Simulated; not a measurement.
# The cost of calculations on CH6AuNS

CH6AuNS (SMILES C[S][Au-][NH3+]) has 10 atoms, and is taken here as neutral and with spin multiplicity 3, which need not be its ground state. A run at the MP2/def2-SVPD level (150 basis functions) needed 69 s, on 4 threads of an Arm Neoverse V1.

Neighbour distances include: Au–S 2.25 Å, Au–N 2.13 Å, C–S 1.82 Å, N–H 1.01 Å. Single points, run with an electronic-structure code. Settings: core potential. Each run used 4 threads of an Arm Neoverse V1.
- ωB97X (def2-TZVPD, 217 functions; unrestricted; also forces): 64 s; energy −630.36219 hartree, dipole 1.16 D
- PBE-QIDH (def2-mTZVP, 114 functions; 7 frozen orbitals; unrestricted): 8.0 s; energy −629.65883 hartree
- MP2 (def2-SVPD, 150 functions; 7 frozen orbitals; restricted open-shell; also forces): 69 s; energy −628.72089 hartree, correlation energy −0.87901 hartree

No ratio to ωB97X/def2-TZVPD is drawn for PBE-QIDH/def2-mTZVP or MP2/def2-SVPD, since the runs differ in settings.

The MP2/def2-SVPD run was launched with `dft run in.yaml --threads 4 --pin off --events-out ev --progress --plain --max-ram 10444MiB`.

Each time is the wall time of a single run on a host shared with other jobs, which makes it rough. The times of the program are those of a development build of December 2026. Unless noted, its times include a search for a lower state from other starts. Results belong to these settings; their convergence is not shown here.
